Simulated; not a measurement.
# What HF and r²SCAN cost for CH5BCaGe

CH5BCaGe has 9 atoms, and is taken here as neutral and with spin multiplicity 1. A run at the r²SCAN-D4/def2-SVP level (109 basis functions) finished in 2.2 s, on 2 threads of an Intel Xeon at 2.7 GHz. Every run below took under ten seconds.

Neighbour distances include: Ca–Ge 2.61 Å, Ge–C 2.07 Å, Ca–B 2.47 Å, B–C 1.53 Å. Single points, computed with an electronic-structure code. Each run used 2 threads of an Intel Xeon at 2.7 GHz.

| Method | Basis | Energy (hartree) | Wall time | Notes |
| --- | --- | --- | --- | --- |
| r²SCAN-D4 | def2-SVP (109 functions) | −2820.02619 | 2.2 s | no search from other starts |
| HF | STO-3G (46 functions) | −2786.30360 | 0.35 s |  |

No cost ratio is given, since the runs differ in settings.

The r²SCAN-D4/def2-SVP run was launched with `dft run input.yaml --threads 2 --pin off --max-ram 4350MiB --events-out events.jsonl --progress --plain --runs-dir runs`.

Each time is the wall time of a single run on a shared host, where other jobs can slow it. The times of the program are those of a development build of December 2026. Unless noted, its times include a search for a lower state from other starts. Results belong to these settings; their convergence is not shown here.
